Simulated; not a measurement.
# Timings for N2H2S: HF and r²SCAN

N2H2S (SMILES N=S=N) has 5 atoms, and is taken here as neutral and with spin multiplicity 1. A run at the r²SCAN-D4/def2-SVP level (56 basis functions) needed 0.50 s, on 1 thread of an Intel Xeon 6975P-C (Granite Rapids). Every run below took under ten seconds.

Neighbour distances: N–S 1.53 Å, N–H 1.01 Å. Single points, run with an electronic-structure code. Each one ran with 1 thread of an Intel Xeon 6975P-C (Granite Rapids).

| Method | Basis | Energy (hartree) | Wall time | Notes |
| --- | --- | --- | --- | --- |
| r²SCAN-D4 | def2-SVP (56 functions) | −508.52026 | 0.50 s | no search from other starts |
| HF | STO-3G (21 functions) | −501.58453 | 0.08 s |  |

No cost ratio is given, since the runs differ in settings.

The r²SCAN-D4/def2-SVP run was launched with `dft run input.yaml --threads 1 --pin off --max-ram 2610MiB --events-out events.jsonl --progress --plain --runs-dir runs`.

Each time is the wall time of a single run on a shared host, where other jobs can slow it. The program was a development build of December 2026, and later builds may differ in speed. Unless noted, its times include a search for a lower state from other starts. The results hold for the settings shown, and need not be converged.
